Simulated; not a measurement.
# What PBE and CCSD(T) cost for Na5

Na5 has 5 atoms, and is taken here as neutral and with spin multiplicity 4, which need not be its ground state. A run at the CCSD(T)/def2-SVP level (75 basis functions) finished in 11 s, on 4 threads of an Arm Neoverse V2, building on an earlier run. Every run below took under a minute.

Neighbour distances: Na–Na 3.33 to 3.91 Å. Single points, run with an electronic-structure code. Settings: unrestricted; no search from other starts. Hardware for each run: 4 threads of an Arm Neoverse V2.

| Method | Basis | Energy (hartree) | Correlation energy (hartree) | Wall time | Notes |
| --- | --- | --- | --- | --- | --- |
| PBE | def2-TZVP (160 functions) | −810.86912 | – | 2.7 s | started from an earlier run |
| revPBE | def2-TZVP (160 functions) | −811.24532 | – | 2.8 s | started from an earlier run |
| B97M-V | def2-TZVP (160 functions) | −811.24473 | – | 14 s | started from an earlier run |
| r²SCAN | def2-TZVP (160 functions) | −811.28487 | – | 8.0 s | started from an earlier run |
| HF | def2-TZVP (160 functions) | −809.26507 | – | 4.6 s | started from an earlier run |
| B3LYP | 6-31G (65 functions) | −811.44656 | – | 2.5 s |  |
| CAM-B3LYP | def2-TZVP (160 functions) | −811.37846 | – | 9.5 s | started from an earlier run |
| PBE0 | def2-TZVP (160 functions) | −810.93681 | – | 4.5 s | started from an earlier run |
| B2PLYP | def2-TZVP (160 functions) | −811.08362 | – | 12 s | 5 frozen orbitals; started from an earlier run |
| MP2 | def2-TZVP (160 functions) | −810.11282 | −0.84769 | 3.2 s | 5 frozen orbitals; started from an earlier run |
| RPA@PBE | def2-TZVP (160 functions) | −810.57537 | −1.34302 | 4.6 s | 5 frozen orbitals; started from an earlier run |
| CCSD(T) | def2-SVP (75 functions) | −809.02305 | −0.05364 | 11 s | 5 frozen orbitals; started from an earlier run |

No ratio to PBE/def2-TZVP is drawn for the higher levels, because of different settings or a start from an earlier run. ⟨S²⟩ of the unrestricted determinant reaches 3.98, against 3.75 for a pure spin state.

The CCSD(T)/def2-SVP run was launched with `dft run in.yaml --threads 4 --pin off --events-out ev --progress --plain --max-ram 3916MiB`.

Times are wall-clock times, each measured once on a shared host, where other jobs can slow it. The program was a development build of December 2026, and later builds may differ in speed. The results hold for the settings shown, and need not be converged.
